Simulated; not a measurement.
The cost of calculations on C5H6O2

C5H6O2 (SMILES C=C(O)C=CC=O) has 13 atoms, and is taken here as neutral and with spin multiplicity 1. A run at the CCSD(T)/def2-SVP level (128 basis functions) took 61 s, on 2 threads of an Intel Xeon at 2.5 GHz (Skylake/Cascade Lake). Every run below took under five minutes.

Neighbour distances: C–O 1.22 to 1.33 Å, C–C 1.36 to 1.46 Å, O–H 0.99 Å, C–H 1.09 to 1.11 Å. Single points, run with an electronic-structure code. Each run used 2 threads of an Intel Xeon at 2.5 GHz (Skylake/Cascade Lake).

Method   Basis                       Energy (hartree)  Correlation energy (hartree)  Wall time  Notes
MP2      def2-TZVPP (301 functions)  −343.90726        −1.26285                      32 s       7 frozen orbitals
CCSD(T)  def2-SVP (128 functions)    −343.35336        −1.10674                      61 s       7 frozen orbitals

No ratio is drawn from the two times, since the runs differ in settings.

Another geometry was used too. Neighbour distances: C–O 1.21 to 1.36 Å, C–C 1.34 to 1.45 Å, O–H 0.96 Å, C–H 1.07 to 1.11 Å. Single point, run with an electronic-structure code. Settings: def2-SVP (128 functions); no search from other starts. r²SCAN-D4 took 5.1 s on 2 threads of an Intel Xeon at 2.5 GHz (Skylake/Cascade Lake). Result: energy −344.09526 hartree, HOMO–LUMO gap 3.00 eV.

The CCSD(T)/def2-SVP run was launched with:
    dft run input.yaml --threads 2 --pin off --max-ram 5220MiB --events-out events.jsonl --progress --plain --runs-dir runs

Each time is the wall time of a single run on a host shared with other jobs, which makes it rough. The program was a development build of December 2026, and later builds may differ in speed. Unless noted, its times include a search for a lower state from other starts. Results belong to these settings; their convergence is not shown here.
